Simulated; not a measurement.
# Timings for Cr4N4: PBE, PBE0 and more

Cr4N4 has 8 atoms, and is taken here as neutral and with spin multiplicity 1. A run at the PBE0-D4/def2-TZVP level (304 basis functions) finished in 86 s, on 4 threads of an Arm Neoverse V1, building on an earlier run.

Neighbour distances: Cr–Cr 1.97 to 2.57 Å, Cr–N 1.67 to 2.33 Å, N–N 1.29 Å. Single points, computed with an electronic-structure code. Settings: def2-TZVP (304 functions); no search from other starts; started from an earlier run. Each one ran with 4 threads of an Arm Neoverse V1.
- PBE-D4 (also forces): 14 s; energy −4395.91832 hartree, HOMO–LUMO gap 0.61 eV, dipole 3.29 D
- r²SCAN-D4: 27 s; energy −4396.72429 hartree, HOMO–LUMO gap 0.71 eV
- PBE0-D4: 86 s; energy −4395.63192 hartree, HOMO–LUMO gap 2.33 eV

No ratio to PBE-D4 is drawn for r²SCAN-D4 or PBE0-D4, since the runs differ in settings.

The PBE0-D4 run was launched with `dft run in.yaml --threads 4 --pin off --events-out ev --progress --plain --max-ram 6963MiB`.

Each time is the wall time of a single run on a host shared with other jobs, which makes it rough. The times of the program are those of a development build of December 2026. The results hold for the settings shown, and need not be converged.
